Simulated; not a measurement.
What PBE and RPA@PBE cost for Ti2B2

Ti2B2 has 4 atoms, and is taken here as neutral and with spin multiplicity 1. A run at the RPA@PBE/def2-TZVP level (152 basis functions) finished in 12 s, on 4 threads of an Arm Neoverse V1, building on an earlier run. Every run below took under a minute.

Neighbour distances: Ti–Ti 2.22 Å, Ti–B 2.12 Å, B–B 1.59 Å. Single points, computed with an electronic-structure code. Settings: no search from other starts. Each run used 4 threads of an Arm Neoverse V1.

Method     Basis                      Energy (hartree)  Correlation energy (hartree)  HOMO–LUMO gap (eV)  Wall time  Notes
LDA        def2-TZVP (152 functions)  −1743.83235       –                             0.10                1.1 s      started from an earlier run
PBE-D4     def2-TZVP (152 functions)  −1747.91972       –                             0.16                1.9 s      started from an earlier run
r²SCAN-D4  def2-TZVP (152 functions)  −1748.30412       –                             0.35                4.8 s      started from an earlier run
HF         6-31G (72 functions)       −1745.62042       –                             6.33                1.6 s
B3LYP-D4   6-31G (72 functions)       −1748.23447       –                             1.43                2.5 s
LC-ωPBE    def2-TZVP (152 functions)  −1747.87880       –                             6.39                19 s       started from an earlier run
PBE0-D4    def2-TZVP (152 functions)  −1747.89741       –                             1.97                7.5 s      started from an earlier run
PBE-QIDH   def2-TZVP (152 functions)  −1747.60503       –                             –                   33 s       12 frozen orbitals; started from an earlier run
MP2        def2-TZVP (152 functions)  −1746.76747       −0.95898                      –                   17 s       12 frozen orbitals; started from an earlier run
RPA@PBE    def2-TZVP (152 functions)  −1747.25635       −1.60646                      –                   12 s       12 frozen orbitals; started from an earlier run

With matching settings and hardware, B3LYP-D4/6-31G took about 1.6 times as long as HF/6-31G. No ratio to HF/6-31G is drawn for the other higher levels, since the runs differ in settings.

The RPA@PBE/def2-TZVP run was launched with:
    dft run in.yaml --threads 4 --pin off --events-out ev --progress --plain --max-ram 3916MiB

Times are wall-clock times, each measured once on a host shared with other jobs, which makes it rough. The times of the program are those of a development build of December 2026. The results hold for the settings shown, and need not be converged.
